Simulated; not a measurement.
# The cost of calculations on SiH2TeO

SiH2TeO (SMILES O=[SiH][TeH]) has 5 atoms, and is taken here as neutral and with spin multiplicity 1. A run at the CCSD(T)/def2-TZVPP level (151 basis functions) took 44 s, on 2 threads of an Arm Neoverse V1.

Neighbour distances: Si–Te 2.49 Å, Si–O 1.52 Å, Te–H 1.66 Å, Si–H 1.49 Å. Single points, computed with an electronic-structure code. Settings: def2-TZVPP (151 functions); core potential. Each run used 2 threads of an Arm Neoverse V1.
- PBE-D4: 1.9 s; energy −633.77226 hartree
- r²SCAN-D4: 4.0 s; energy −634.04200 hartree
- B3LYP-D4: 3.4 s; energy −634.11710 hartree
- PBE0-D4: 3.1 s; energy −633.80768 hartree, HOMO–LUMO gap 4.70 eV
- ωB97M-V: 9.5 s; energy −633.92586 hartree
- CCSD(T) (10 frozen orbitals): 44 s; energy −632.84318 hartree, correlation energy −0.83395 hartree

On like hardware and at like settings, r²SCAN-D4 took about 2.1 times as long as PBE-D4, ωB97M-V about 5.0 times and CCSD(T) about 23 times.

The CCSD(T) run was launched with `dft run in.yaml --threads 2 --pin off --events-out ev --progress --plain --max-ram 4352MiB`.

Times are wall-clock times, each measured once on a shared host, where other jobs can slow it. The times of the program are those of a development build of December 2026. Unless noted, its times include a search for a lower state from other starts. Results belong to these settings; their convergence is not shown here.
